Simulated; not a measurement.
Timings for InAlN2: PBE, G₀W₀@PBE and more

The system is a crystal of composition InAlN2. A run at the G₀W₀@PBE level (4 atoms, 4×4×4 k mesh) took 5.5 min, on 2 threads of an Arm Neoverse V1. Every run below took under ten minutes.

Cell: 4 atoms, space group P-4m2, edges of 3.292, 3.292 and 4.720 Å, angles of 90°, 12.78 Å³ per atom. Single points, run with an electronic-structure code. Settings: no spin polarisation.

Method      Basis        k mesh  Gap (eV)  Pressure (GPa)  Largest force (eV/Å)  Wall time  Hardware                                            Notes
PBE         PAW, 420 eV  8×8×6   1.15      4.2             0.067                 3.3 s      2 threads, Arm Neoverse V1                          also forces, stress and bands on a path
r²SCAN      PAW, 500 eV  6×6×4   1.54      0.0             0.001                 4.2 s      2 threads, Arm Neoverse V1                          also forces and stress
HSE06       PAW, 420 eV  4×4×4   2.26      −1.2            0.153                 16 s       4 threads, Arm Neoverse V2                          also forces, stress and bands on a path
G₀W₀@HSE06  PAW, 420 eV  4×4×4   2.65      –               –                     2.7 min    2 threads, Arm Neoverse V1                          192 empty bands; screening to 140 eV; contour deformation
G₀W₀@LDA    PAW, 420 eV  4×4×4   2.02      –               –                     86 s       2 threads, Arm Neoverse V1                          192 empty bands; screening to 140 eV; contour deformation
G₀W₀@PBE    PAW, 420 eV  4×4×4   2.02      –               –                     5.5 min    2 threads, Arm Neoverse V1                          353 empty bands; screening to 210 eV; contour deformation
G₀W₀@PBE    PAW, 420 eV  4×4×4   2.03      –               –                     56 s       1 × NVIDIA H100 + 2 threads, AMD EPYC 7R13 (Zen 3)  544 empty bands; screening to 260 eV; contour deformation

No ratio to PBE is drawn for the higher levels, since the runs differ in hardware or settings. The 2.65 eV of G₀W₀@HSE06 is a quasiparticle gap; its starting point has 2.26 eV. A busy host probably lengthened the run of G₀W₀@PBE (GPU).

Starting cell: 4 atoms, space group P-4m2, edges of 3.242, 3.242 and 4.568 Å, angles of 90°, 12.00 Å³ per atom. Relaxation of cell and atoms, run with an electronic-structure code. Settings: plane waves to 500 eV with PAW; a 6×6×4 k mesh; no spin polarisation. r²SCAN took 29 s on 1 thread of an Arm Neoverse V2. Result: relaxed volume 12.80 Å³/atom, gap 1.53 eV.

The G₀W₀@PBE (CPU) run was launched with:
    dft run input.yaml --threads 2 --pin off --max-ram 3686MiB --backend cpu --events-out ev --progress --plain --runs-dir out

Each time is the wall time of a single run on a shared host, where other jobs can slow it. Other jobs may have used the GPU too. The program was a development build of December 2026, and later builds may differ in speed. Gaps are read on the k mesh, which can miss the band edges. The results hold for the settings shown, and need not be converged.
